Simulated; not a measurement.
# The cost of calculations on LaYIn6

The system is a periodic cell of composition LaYIn6. A run at the r²SCAN level (32 atoms, 2×2×2 shifted k mesh) finished in 4.1 s, on 8 threads of an Intel Xeon Platinum 8559C (Emerald Rapids).

Cell: 32 atoms, space group P4/mmm, edges of 9.247, 9.287 and 9.287 Å, angles of 90°, 24.92 Å³ per atom. Single point with forces, stress and fields on a grid, run with an electronic-structure code. Settings: plane waves to 420 eV with PAW; a 2×2×2 shifted k mesh; no spin polarisation. PBEsol took 3.9 s on 8 threads of an Arm Neoverse V2. Result: no gap, pressure −0.4 GPa, largest force 0.015 eV/Å.

Another cell: 32 atoms, space group P4/mmm, edges of 9.355, 9.400 and 9.400 Å, angles of 90°, 25.83 Å³ per atom. Single point with forces and stress, computed with an electronic-structure code. Settings: plane waves to 500 eV with PAW; a 2×2×2 shifted k mesh; no spin polarisation. r²SCAN took 4.1 s on 8 threads of an Intel Xeon Platinum 8559C (Emerald Rapids). Result: no gap, pressure −0.4 GPa, largest force 0.020 eV/Å.

The r²SCAN run was launched with `dft run input.yaml --threads 8 --pin off --max-ram 14336MiB --backend cpu --events-out ev --progress --plain --runs-dir out`.

Each time is the wall time of a single run on a shared host, where other jobs can slow it. The program was a development build of December 2026, and later builds may differ in speed. Results belong to these settings; their convergence is not shown here.
